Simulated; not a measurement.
C2H10B2S: results and run times by method

C2H10B2S has 15 atoms, and is taken here as neutral and with spin multiplicity 1. A run at the r²SCAN-D4/def2-SVP level (124 basis functions) finished in 4.2 s, on 2 threads of an AMD EPYC 7R43 (Zen 3). Every run below took under ten seconds.

Neighbour distances include: B–S 1.76 Å, C–C 1.54 Å, B–C 1.57 to 1.59 Å, S–H 1.33 Å. No bond of normal length joins C2H8B2S, H and H, which come within 0.78 Å. Single points, run with an electronic-structure code. Each run used 2 threads of an AMD EPYC 7R43 (Zen 3).

Method     Basis                     Energy (hartree)  Wall time  Notes
r²SCAN-D4  def2-SVP (124 functions)  −529.75113        4.2 s      no search from other starts
HF         STO-3G (39 functions)     −522.52447        0.37 s

No cost ratio is given, since the runs differ in settings.

The r²SCAN-D4/def2-SVP run was launched with:
    dft run input.yaml --threads 2 --pin off --max-ram 4350MiB --events-out events.jsonl --progress --plain --runs-dir runs

Each time is the wall time of a single run on a host shared with other jobs, which makes it rough. The program was a development build of December 2026, and later builds may differ in speed. Unless noted, its times include a search for a lower state from other starts. Results belong to these settings; their convergence is not shown here.
